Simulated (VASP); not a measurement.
# Mg: results and run times by method

The system is a crystal of composition Mg. A run at the r²SCAN level (8 atoms, 4×4×4 k mesh) took 95 s in VASP, with 1 MPI rank on an Intel Xeon. Every run below took under five minutes.

Cell: 8 atoms, space group Pm-3n, edges of 5.663 Å, angles of 90°, 22.70 Å³ per atom. Single points, run with VASP 6.6.1. Settings: a 4×4×4 k mesh; no spin polarisation.

| Method | Basis | Gap (eV) | Pressure (GPa) | Wall time | Hardware |
| --- | --- | --- | --- | --- | --- |
| PBE | PAW (Mg), 520 eV | none | 1.1 | 31 s | 1 MPI rank, Intel Xeon Platinum 8259CL (Cascade Lake) |
| PBEsol | PAW (Mg), 520 eV | none | 0.5 | 14 s | 1 MPI rank, Intel Xeon 6975P-C (Granite Rapids) |
| r²SCAN | PAW (Mg), 660 eV | none | 0.3 | 95 s | 1 MPI rank, Intel Xeon |

No ratio to PBE is drawn for r²SCAN, since the runs differ in hardware and settings. The time of r²SCAN includes a first step with PBE, which took 22 s.

Each step of the r²SCAN run was launched with `mpirun -np 1 vasp_std > vasp.out`.

Each time is the wall time of a single run on a host shared with other jobs, which makes it rough. Results belong to these settings; their convergence is not shown here.
